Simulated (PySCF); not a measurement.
C6H10F2 at 3 levels of theory: results, times and hardware

C6H10F2 (SMILES CCCC(F)=C(C)F) has 18 atoms, and is taken here as neutral and with spin multiplicity 1. An NMR calculation at the PBE0/pcSseg-1 level (186 basis functions) took 44 s in PySCF, on 1 thread of an Arm Neoverse N1. Every run below took under five minutes.

Neighbour distances: C–F 1.36 Å, C–C 1.33 to 1.54 Å, C–H 1.09 Å. NMR calculations, run with PySCF 2.14.0 (with in-house routines). Settings: pcSseg-1 (186 functions); density fitting. Each one ran with 1 thread of an Arm Neoverse N1.

Method  Mean C shielding (ppm)  Mean H shielding (ppm)  HOMO–LUMO gap (eV)  Wall time  Notes
OPBE    122.9                   29.88                   5.31                57 s
revPBE  115.9                   29.97                   5.26                1.9 min    also fields on a grid
PBE0    119.9                   29.93                   7.51                44 s       also field gradients

No ratio to OPBE is drawn for PBE0, since the runs differ in settings.

Times are wall-clock times, each measured once on a shared host, where other jobs can slow it. Results belong to these settings; their convergence is not shown here.
